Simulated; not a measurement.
Mo2Si2: results and run times by method

Mo2Si2 has 4 atoms, and is taken here as neutral and with spin multiplicity 3, which need not be its ground state. A run at the RPA@PBE/def2-TZVP level (154 basis functions) took 13 s, on 2 threads of an Arm Neoverse V1, building on an earlier run. Every run below took under five minutes.

Neighbour distances: Mo–Mo 2.16 Å, Mo–Si 2.36 to 2.63 Å, Si–Si 2.40 Å. Single points, computed with an electronic-structure code. Settings: unrestricted; no search from other starts. Each one ran with 2 threads of an Arm Neoverse V1.

Method     Basis                      Energy (hartree)  Correlation energy (hartree)  Wall time  Notes
PBE-D4     def2-TZVP (154 functions)  −715.14957        –                             8.5 s      core potential; started from an earlier run
r²SCAN-D4  def2-TZVP (154 functions)  −715.36784        –                             23 s       core potential; started from an earlier run
HF         STO-3G (72 functions)      −8442.98669       –                             4.3 s
B3LYP-D4   def2-TZVP (154 functions)  −715.42387        –                             15 s       core potential; started from an earlier run
PBE0-D4    def2-TZVP (154 functions)  −715.08020        –                             18 s       core potential; started from an earlier run
ωB97M-V    def2-TZVP (154 functions)  −715.08235        –                             2.1 min    core potential; started from an earlier run
B2PLYP     def2-TZVP (154 functions)  −714.89556        –                             26 s       10 frozen orbitals; core potential; started from an earlier run
MP2        def2-TZVP (154 functions)  −713.81905        −1.00429                      7.5 s      10 frozen orbitals; core potential; started from an earlier run
RPA@PBE    def2-TZVP (154 functions)  −714.26579        −1.59522                      13 s       10 frozen orbitals; core potential; started from an earlier run

No ratio to PBE-D4/def2-TZVP is drawn for the higher levels, because of a start from an earlier run. ⟨S²⟩ of the unrestricted determinant reaches 5.26, against 2.00 for a pure spin state.

The RPA@PBE/def2-TZVP run was launched with:
    dft run in.yaml --threads 2 --pin off --events-out ev --progress --plain --max-ram 4352MiB

Each time is the wall time of a single run on a host shared with other jobs, which makes it rough. The times of the program are those of a development build of December 2026. Results belong to these settings; their convergence is not shown here.
